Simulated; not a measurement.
# C7H6Se at 2 levels of theory: results, times and hardware

C7H6Se (SMILES CC#Cc1cc[se]c1) has 14 atoms, and is taken here as neutral and with spin multiplicity 1. A run at the r²SCAN-D4/def2-SVP level (160 basis functions) needed 2.4 s, on 4 threads of an Arm Neoverse V1. Every run below took under ten seconds.

Neighbour distances: C–Se 1.85 to 1.86 Å, C–C 1.20 to 1.44 Å, C–H 1.08 to 1.09 Å. Single points, run with an electronic-structure code. Each one ran with 4 threads of an Arm Neoverse V1.

| Method | Basis | Energy (hartree) | Wall time | Notes |
| --- | --- | --- | --- | --- |
| r²SCAN-D4 | def2-SVP (160 functions) | −2671.17583 | 2.4 s | no search from other starts |
| HF | STO-3G (59 functions) | −2638.78153 | 0.26 s |  |

No cost ratio is given, since the runs differ in settings.

The r²SCAN-D4/def2-SVP run was launched with `dft run input.yaml --threads 4 --pin off --max-ram 7830MiB --events-out events.jsonl --progress --plain --runs-dir runs`.

Each time is the wall time of a single run on a shared host, where other jobs can slow it. The program was a development build of December 2026, and later builds may differ in speed. Unless noted, its times include a search for a lower state from other starts. The results hold for the settings shown, and need not be converged.
